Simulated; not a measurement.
# Na5O3: results and run times by method

Na5O3 has 8 atoms, and is taken here as neutral and with spin multiplicity 2. A run at the CCSD(T)/def2-SVP level (117 basis functions) took 2.5 min, on 4 threads of an Arm Neoverse V1, building on an earlier run. Every run below took under five minutes.

Neighbour distances: Na–Na 2.62 to 3.79 Å, Na–O 2.09 to 2.22 Å, O–O 1.57 Å. Single points, run with an electronic-structure code. Settings: unrestricted; no search from other starts; started from an earlier run. Hardware for each run: 4 threads of an Arm Neoverse V1.

| Method | Basis | Energy (hartree) | Correlation energy (hartree) | Dipole (D) | Wall time | Notes |
| --- | --- | --- | --- | --- | --- | --- |
| PBE-D4 | def2-TZVP (253 functions) | −1036.50571 | – | 6.50 | 12 s | also forces |
| r²SCAN-D4 | def2-TZVP (253 functions) | −1037.05169 | – | – | 18 s |  |
| HF | def2-TZVP (253 functions) | −1033.97209 | – | – | 25 s |  |
| PBE0-D4 | def2-TZVP (253 functions) | −1036.54617 | – | – | 17 s |  |
| B2PLYP | def2-TZVP (253 functions) | −1036.82561 | – | – | 24 s | 8 frozen orbitals |
| MP2 | def2-TZVP (253 functions) | −1035.58462 | −1.61247 | – | 19 s | 8 frozen orbitals |
| CCSD(T) | def2-SVP (117 functions) | −1034.07305 | −0.66405 | – | 2.5 min | 8 frozen orbitals |

No ratio to PBE-D4/def2-TZVP is drawn for the higher levels, since the runs differ in settings. ⟨S²⟩ of the unrestricted determinant reaches 0.94, against 0.75 for a pure spin state.

The CCSD(T)/def2-SVP run was launched with `dft run in.yaml --threads 4 --pin off --events-out ev --progress --plain --max-ram 4787MiB`.

Each time is the wall time of a single run on a shared host, where other jobs can slow it. The times of the program are those of a development build of December 2026. Results belong to these settings; their convergence is not shown here.
